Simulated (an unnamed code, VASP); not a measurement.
# TiNi at 6 levels of theory: results, times and hardware

The system is a crystal of composition TiNi. A run at the PBE0 level (2 atoms, 6×6×6 k mesh) took 1.7 min in the unnamed code, on one NVIDIA H100 GPU and 2 threads of an AMD EPYC 7R13 (Zen 3).

Starting cell: 2 atoms, space group Pm-3m, edges of 2.989 Å, angles of 90°, 13.35 Å³ per atom. Relaxations of cell and atoms, computed with the unnamed code. Settings: spin-polarised.

| Method | Basis | k mesh | Relaxed volume (Å³/atom) | Gap (eV) | Net moment (μB) | Wall time | Hardware |
| --- | --- | --- | --- | --- | --- | --- | --- |
| PBE | all-electron LAPW | 7×7×7 | 13.63 | none | 0.00 | 25 s | 2 threads, Arm Neoverse V1 |
| PBEsol | all-electron LAPW | 7×7×7 | 13.09 | none | 0.00 | 20 s | 2 threads, Arm Neoverse V1 |
| r²SCAN | PAW, 500 eV | 9×9×9 | 13.37 | none | 0.56 | 18 s | 2 threads, Arm Neoverse V1 |
| PBEsol0 | PAW, 420 eV | 5×5×5 | 12.94 | none | 0.00 | 87 s | 2 threads, AMD EPYC 9R45 (Zen 5) |

No ratio to PBE is drawn for r²SCAN or PBEsol0, since the runs differ in hardware or settings.

The cell is the same as at the start above. Single points with populations, run with VASP 6.6.1. Settings: spin-polarised.

| Method | Basis | k mesh | Gap (eV) | Pressure (GPa) | Net moment (μB) | Hardware | Notes |
| --- | --- | --- | --- | --- | --- | --- | --- |
| PBE | PAW (Ni, Ti_sv), 520 eV | 6×6×6 | none | 3.9 | 0.62 | 1 MPI rank, Intel Xeon Platinum 8488C (Sapphire Rapids) |  |
| r²SCAN | PAW (Ni, Ti_sv), 660 eV | 11×11×11 | – | 7.0 | 2.40 | 1 MPI rank, AMD EPYC (Zen 5) | total moment held |
| r²SCAN50 | PAW (Ni, Ti_sv), 580 eV | 5×5×5 | none | −4.6 | 0.08 | 1 MPI rank, AMD EPYC (Zen 5) |  |

The cell is the same as above. Single points, computed with the unnamed code.

| Method | Basis | k mesh | Gap (eV) | Pressure (GPa) | Net moment (μB) | Wall time | Hardware | Notes |
| --- | --- | --- | --- | --- | --- | --- | --- | --- |
| PBE | PAW, 600 eV | 18×18×18 | none | – | – | 1.9 s | 2 threads, Intel Xeon 6975P-C (Granite Rapids) | no spin polarisation |
| PBE0 | PAW, 420 eV | 6×6×6 | none | 0.3 | 1.07 | 1.7 min | 1 × NVIDIA H100 + 2 threads, AMD EPYC 7R13 (Zen 3) | spin-polarised; also forces and stress |

No cost ratio is given, since the runs differ in hardware and settings.

Each step of the r²SCAN50 run was launched with `mpirun -np 1 vasp_std > vasp.out`.

Each time is the wall time of a single run on a host shared with other jobs, which makes it rough. Other jobs may have used the GPU too. The unnamed code was a development build of December 2026, and later builds may differ in speed. With spin, its times can include a search for a lower state. Some runs may not have reached the lowest state. Results belong to these settings; their convergence is not shown here.
